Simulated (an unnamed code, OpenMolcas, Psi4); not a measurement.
# The cost of calculations on BH3S

BH3S has 5 atoms, and is taken here with a charge of +1 and with spin multiplicity 2. A run at the CCSDT(Q)/cc-pVTZ level (106 basis functions) took 30 s in the unnamed code, on one NVIDIA H100 GPU and 2 threads of an AMD EPYC 7R13 (Zen 3).

Neighbour distances: B–S 1.76 Å, S–H 1.34 Å, B–H 1.19 Å. Single points, run with the unnamed code. Settings: cc-pVTZ (106 functions); unrestricted.

| Method | Energy (hartree) | Correlation energy (hartree) | Wall time | Hardware | Notes |
| --- | --- | --- | --- | --- | --- |
| PBE | −424.24966 | – | 10 s | 1 × NVIDIA H100 + 2 threads, AMD EPYC 7R13 (Zen 3) |  |
| r²SCAN | −424.42575 | – | 11 s | 1 × NVIDIA H100 + 2 threads, AMD EPYC 7R13 (Zen 3) | also forces |
| HF | −423.64545 | – | 2.4 s | 1 thread, AMD EPYC 7R13 (Zen 3) |  |
| B3LYP | −424.50133 | – | 12 s | 1 × NVIDIA H100 + 2 threads, AMD EPYC 7R13 (Zen 3) |  |
| BHLYP | −424.46880 | – | 9.5 s | 1 × NVIDIA H100 + 2 threads, AMD EPYC 7R13 (Zen 3) |  |
| ωB97M-V | −424.42914 | – | 14 s | 1 × NVIDIA H100 + 2 threads, AMD EPYC 7R13 (Zen 3) | also forces |
| B2PLYP | −424.32021 | – | 12 s | 1 × NVIDIA H100 + 2 threads, AMD EPYC 7R13 (Zen 3) | 6 frozen orbitals |
| RPA@PBE | −424.09321 | −0.48055 | 14 s | 1 × NVIDIA H100 + 2 threads, AMD EPYC 7R13 (Zen 3) | 6 frozen orbitals |
| CCSD(T) | −423.93121 | −0.28573 | 17 s | 1 × NVIDIA H100 + 2 threads, AMD EPYC 7R13 (Zen 3) | 6 frozen orbitals; also forces |
| CCSDT(Q) | −423.93270 | −0.28723 | 30 s | 1 × NVIDIA H100 + 2 threads, AMD EPYC 7R13 (Zen 3) | 6 frozen orbitals |

No ratio to PBE is drawn for the higher levels, because of different settings or searches for a lower state. CCSDT(Q) lies 1.49 millihartree below CCSD(T). A busy host probably lengthened several of these runs.

Neighbour distances: B–S 1.76 Å, S–H 1.34 Å, B–H 1.19 Å. Single points, run with the unnamed code. Settings: STO-3G (17 functions); unrestricted. Each run used 1 thread of an Arm Neoverse V1.

| Method | Energy (hartree) | Correlation energy (hartree) | Wall time | Notes |
| --- | --- | --- | --- | --- |
| PBE | −419.55718 | – | 2.2 s |  |
| MP2 | −419.08064 | −0.05335 | 0.10 s | 6 frozen orbitals |
| full CI | −419.10465 | – | 1.9 s | 6 frozen orbitals |

No ratio to PBE is drawn for MP2 or full CI, because of searches for a lower state.

The geometry is the same as just above. Single points, computed with Psi4 1.11. Settings: def2-TZVP (86 functions); unrestricted.

| Method | Energy (hartree) | Correlation energy (hartree) | Hardware | Notes |
| --- | --- | --- | --- | --- |
| revPBE | −424.39169 | – | 1 thread, AMD EPYC 9R45 (Zen 5) | also forces |
| r²SCAN | −424.42141 | – | 1 thread, AMD EPYC 9R45 (Zen 5) |  |
| HF | −423.58758 | – | 1 thread, Intel Xeon Platinum 8259CL (Cascade Lake) | also forces |
| B3LYP | −424.49703 | – | 1 thread, AMD EPYC 9R45 (Zen 5) | also forces |
| MP2 | −423.82700 | −0.23942 | 1 thread, Intel Xeon Platinum 8259CL (Cascade Lake) | 6 frozen orbitals |
| CCSD | −423.86971 | −0.28213 | 1 thread, Intel Xeon Platinum 8259CL (Cascade Lake) | 6 frozen orbitals |

MP2 gives 85 % of the correlation energy of CCSD. The T1 diagnostic reaches 0.074, so coupled cluster is less dependable here than usual.

The geometry is the same as just above. Single points, computed with OpenMolcas 26.06. Settings: STO-3G (17 functions). Each run used 1 thread of an AMD EPYC 7R43 (Zen 3).

| Method | Energy (hartree) | Notes |
| --- | --- | --- |
| PBE | −419.55718 | unrestricted |
| r²SCAN | −419.75930 | unrestricted |
| HF | −419.02729 | unrestricted |
| B3LYP | −419.80342 | unrestricted |
| CCSD(T) | −419.10439 | 6 frozen orbitals; restricted open-shell |

The CCSDT(Q)/cc-pVTZ run was launched with `dft run in.yaml --threads 2 --pin off --events-out ev --progress --plain --max-ram 24576MiB --backend cuda --devices 0, --max-vram 18GiB`.

Times are wall-clock times, each measured once on a shared host, where other jobs can slow it. Other jobs may have used the GPU too. The times of the unnamed code are those of a development build of December 2026. Unless noted, its times include a search for a lower state from other starts. Results belong to these settings; their convergence is not shown here.
